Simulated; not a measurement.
What PBE and B2PLYP cost for Pd2O2

Pd2O2 has 4 atoms, and is taken here as neutral and with spin multiplicity 1. A run at the B2PLYP/def2-TZVP level (142 basis functions) took 2.2 s, on 4 threads of an Intel Xeon 6975P-C (Granite Rapids), building on an earlier run. Every run below took under ten seconds.

Neighbour distances: Pd–O 2.06 Å, O–O 1.43 Å. Single points, run with an electronic-structure code. Settings: def2-TZVP (142 functions); no search from other starts; core potential; started from an earlier run. Each run used 4 threads of an Intel Xeon 6975P-C (Granite Rapids).

Method      Energy (hartree)  HOMO–LUMO gap (eV)  Wall time  Notes
PBE-D4      −406.10104        0.84                1.0 s      also forces
r²SCAN-D4   −406.20910        1.18                1.5 s
PBE0-D4     −406.00031        3.32                1.1 s
r²SCAN0-D4  −406.06080        3.54                1.6 s
B2PLYP      −405.81322        –                   2.2 s      2 frozen orbitals

No ratio to PBE-D4 is drawn for the higher levels, since the runs differ in settings.

The B2PLYP run was launched with:
    dft run in.yaml --threads 4 --pin off --events-out ev --progress --plain --max-ram 3916MiB

Times are wall-clock times, each measured once on a shared host, where other jobs can slow it. The program was a development build of December 2026, and later builds may differ in speed. Results belong to these settings; their convergence is not shown here.
